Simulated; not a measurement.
# ZrI3Cl: results and run times by method

ZrI3Cl (SMILES [Cl][Zr]([I])([I])[I]) has 5 atoms, and is taken here as neutral and with spin multiplicity 3, which need not be its ground state. A run at the PBE0/def2-SVPD level (166 basis functions) finished in 3.3 min, on 2 threads of an Intel Xeon Platinum 8259CL (Cascade Lake). Every run below took under five minutes.

Neighbour distances: Zr–I 2.68 Å, Zr–Cl 2.32 Å. Single point, run with an electronic-structure code. Settings: def2-SVPD (166 functions); unrestricted; core potential. PBE0 took 3.3 min on 2 threads of an Intel Xeon Platinum 8259CL (Cascade Lake). Result: energy −1400.25670 hartree.

Another geometry was used too. Neighbour distances: Zr–I 2.85 Å, Zr–Cl 2.29 Å. Single point, computed with an electronic-structure code. Settings: def2-SVP (127 functions); unrestricted; no search from other starts; core potential. r²SCAN-D4 took 22 s on 2 threads of an Intel Xeon Platinum 8259CL (Cascade Lake). Result: energy −1400.73460 hartree.

The PBE0/def2-SVPD run was launched with `dft run input.yaml --threads 2 --pin off --max-ram 6090MiB --events-out events.jsonl --progress --plain --runs-dir runs`.

Each time is the wall time of a single run on a host shared with other jobs, which makes it rough. The program was a development build of December 2026, and later builds may differ in speed. Unless noted, its times include a search for a lower state from other starts. The results hold for the settings shown, and need not be converged.
